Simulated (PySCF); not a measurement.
# C5H7NO at 2 levels of theory: results, times and hardware

C5H7NO (SMILES N#CCCCC=O) has 14 atoms, and is taken here as neutral and with spin multiplicity 1. An NMR calculation at the WP04/pcSseg-1 level (154 basis functions) took 18 s in PySCF, on 1 thread of an Arm Neoverse V2. Every run below took under a minute.

Neighbour distances: C–O 1.20 Å, C–N 1.14 Å, C–C 1.44 to 1.53 Å, C–H 1.09 to 1.11 Å. NMR calculations, computed with PySCF 2.14.0 (with in-house routines). Settings: pcSseg-1 (154 functions); density fitting. Each run used 1 thread of an Arm Neoverse V2.
- WP04 (continuum solvent, tetrahydrofuran): 18 s; mean C shielding 89.3 ppm, mean H shielding 28.49 ppm, HOMO–LUMO gap 5.78 eV
- ωB97X-D (continuum solvent, water): 15 s; mean C shielding 100.5 ppm, mean H shielding 28.25 ppm, HOMO–LUMO gap 10.82 eV

No ratio is drawn from the two times, since the runs differ in settings.

Each time is the wall time of a single run on a host shared with other jobs, which makes it rough. Results belong to these settings; their convergence is not shown here.
